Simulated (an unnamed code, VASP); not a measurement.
# How long does r²SCAN take for Cu14Sn?

The system is a slab of composition Cu14Sn. A relaxation of the atoms at the r²SCAN level (15 atoms, 6×6×1 k mesh) finished in 82 s in the unnamed code, on 4 threads of an Intel Xeon Platinum 8488C (Sapphire Rapids).

Starting cell: 15 atoms, edges of 4.383, 4.383 and 20.265 Å, angles of 90°, 90° and 120°. Relaxation of the atoms, computed with the unnamed code. Settings: plane waves to 500 eV with PAW (an earlier set); a 6×6×1 k mesh; no spin polarisation. r²SCAN took 82 s on 4 threads of an Intel Xeon Platinum 8488C (Sapphire Rapids). Result: no gap.

Another structure of this composition, at the start: 15 atoms, edges of 4.445, 4.445 and 20.381 Å, angles of 90°, 90° and 120°. Relaxation of the atoms, computed with VASP 6.6.1. Settings: plane waves to 520 eV with PAW (Cu, Sn_d); a 6×6×1 k mesh; no spin polarisation; PBE. Result: no gap.

The r²SCAN run was launched with `dft run input.yaml --threads 4 --pin off --max-ram 10240MiB --backend cpu --events-out ev --progress --plain --runs-dir out`.

Times are wall-clock times, each measured once on a host shared with other jobs, which makes it rough. The unnamed code was a development build of December 2026, and later builds may differ in speed. Results belong to these settings; their convergence is not shown here.
